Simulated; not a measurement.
The cost of calculations on C2H9AlBN

C2H9AlBN (SMILES B[NH][Al]([CH3])[CH3]) has 14 atoms, and is taken here as neutral and with spin multiplicity 1. A run at the CCSD(T)/def2-TZVPP level (292 basis functions) needed 4.0 min, on 4 threads of an Arm Neoverse V2.

Neighbour distances include: Al–N 1.81 Å, Al–C 1.95 Å, B–N 1.40 Å, N–H 1.01 Å. Single points, computed with an electronic-structure code. Each one ran with 4 threads of an Arm Neoverse V2.

Method     Basis                       Energy (hartree)  Correlation energy (hartree)  HOMO–LUMO gap (eV)  Dipole (D)  Wall time  Notes
PBE-D4     def2-TZVPP (292 functions)  −403.44533        –                             5.21                1.93        3.0 s      also forces
r²SCAN-D4  def2-TZVPP (292 functions)  −403.68481        –                             5.84                1.86        6.0 s      also forces
PBE0-D4    def2-TZVPP (292 functions)  −403.49781        –                             7.35                –           3.6 s
ωB97M-V    def2-TZVPP (292 functions)  −403.70448        –                             11.25               1.83        14 s       also forces
ωB97X-V    def2-TZVPP (292 functions)  −403.72529        –                             11.71               –           9.0 s
B2PLYP     def2-TZVPP (292 functions)  −403.54559        –                             –                   –           6.5 s      9 frozen orbitals
MP2        def2-QZVPP (568 functions)  −402.99959        −0.80157                      –                   –           32 s       9 frozen orbitals
CCSD(T)    def2-TZVPP (292 functions)  −403.01880        −0.83598                      –                   –           4.0 min    9 frozen orbitals

At the same numerical settings on the same kind of machine, r²SCAN-D4/def2-TZVPP took about 2.0 times as long as PBE-D4/def2-TZVPP, and ωB97M-V/def2-TZVPP about 4.5 times. No ratio to PBE-D4/def2-TZVPP is drawn for the other higher levels, since the runs differ in settings.

The CCSD(T)/def2-TZVPP run was launched with:
    dft run in.yaml --threads 4 --pin off --events-out ev --progress --plain --max-ram 10444MiB

Times are wall-clock times, each measured once on a host shared with other jobs, which makes it rough. The program was a development build of December 2026, and later builds may differ in speed. Unless noted, its times include a search for a lower state from other starts. The results hold for the settings shown, and need not be converged.
